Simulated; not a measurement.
CH4F2Si: results and run times by method

CH4F2Si has 8 atoms, and is taken here with a charge of +1 and with spin multiplicity 2. A run at the CCSD(T)/def2-SVP level (80 basis functions) finished in 20 s, on 1 thread of an Arm Neoverse V1. Every run below took under a minute.

Neighbour distances: Si–F 1.57 Å, Si–C 2.10 Å, Si–H 1.48 Å, C–H 1.10 to 1.11 Å. Single points, computed with an electronic-structure code. Settings: def2-SVP (80 functions); unrestricted. Each run used 1 thread of an Arm Neoverse V1.

Method   Energy (hartree)  Correlation energy (hartree)  Wall time  Notes
PBE      −528.74263        –                             3.0 s
SVWN5    −526.32454        –                             1.5 s
r²SCAN   −529.00673        –                             7.5 s
HF       −527.48214        –                             1.1 s
B3LYP    −529.15862        –                             4.2 s
PBE0-D4  −528.77751        –                             4.2 s
ωB97M-V  −529.03510        –                             20 s
B2PLYP   −528.81756        –                             4.5 s      8 frozen orbitals
MP2      −528.06873        −0.58660                      1.2 s      8 frozen orbitals
RPA@PBE  −528.37177        −0.94232                      6.0 s      8 frozen orbitals
CCSD(T)  −528.11260        −0.63046                      20 s       8 frozen orbitals

No ratio to PBE is drawn for the higher levels, because of different settings or searches for a lower state. MP2 gives 93 % of the correlation energy of CCSD(T).

The CCSD(T) run was launched with:
    dft run input.yaml --threads 1 --pin off --max-ram 3480MiB --events-out events.jsonl --progress --plain --runs-dir runs

Times are wall-clock times, each measured once on a shared host, where other jobs can slow it. The times of the program are those of a development build of December 2026. Unless noted, its times include a search for a lower state from other starts. The results hold for the settings shown, and need not be converged.
